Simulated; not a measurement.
# How long does CCSD(T) take for C4H5FSSi?

C4H5FSSi (SMILES F[SiH2]c1ccsc1) has 12 atoms, and is taken here as neutral and with spin multiplicity 1. A run at the CCSD(T)/def2-SVP level (131 basis functions) finished in 17 s, on 4 threads of an Arm Neoverse V1.

Neighbour distances include: Si–F 1.63 Å, C–S 1.71 to 1.72 Å, Si–C 1.86 Å, C–C 1.37 to 1.43 Å. Single points, run with an electronic-structure code. Each run used 4 threads of an Arm Neoverse V1.

| Method | Basis | Energy (hartree) | Correlation energy (hartree) | Wall time | Notes |
| --- | --- | --- | --- | --- | --- |
| MP2 | def2-TZVPP (309 functions) | −941.64103 | −1.17752 | 8.7 s | 15 frozen orbitals |
| CCSD(T) | def2-SVP (131 functions) | −940.93293 | −1.01681 | 17 s | 15 frozen orbitals |

No ratio is drawn from the two times, since the runs differ in settings.

Another geometry was used too. Neighbour distances include: Si–F 1.61 Å, C–S 1.72 Å, Si–C 1.87 Å, C–C 1.35 to 1.42 Å. Single point, computed with an electronic-structure code. Settings: def2-SVP (131 functions); no search from other starts. r²SCAN-D4 took 1.8 s on 4 threads of an Arm Neoverse V1. Result: energy −942.41453 hartree.

The CCSD(T)/def2-SVP run was launched with `dft run input.yaml --threads 4 --pin off --max-ram 7830MiB --events-out events.jsonl --progress --plain --runs-dir runs`.

Times are wall-clock times, each measured once on a host shared with other jobs, which makes it rough. The times of the program are those of a development build of December 2026. Unless noted, its times include a search for a lower state from other starts. The results hold for the settings shown, and need not be converged.
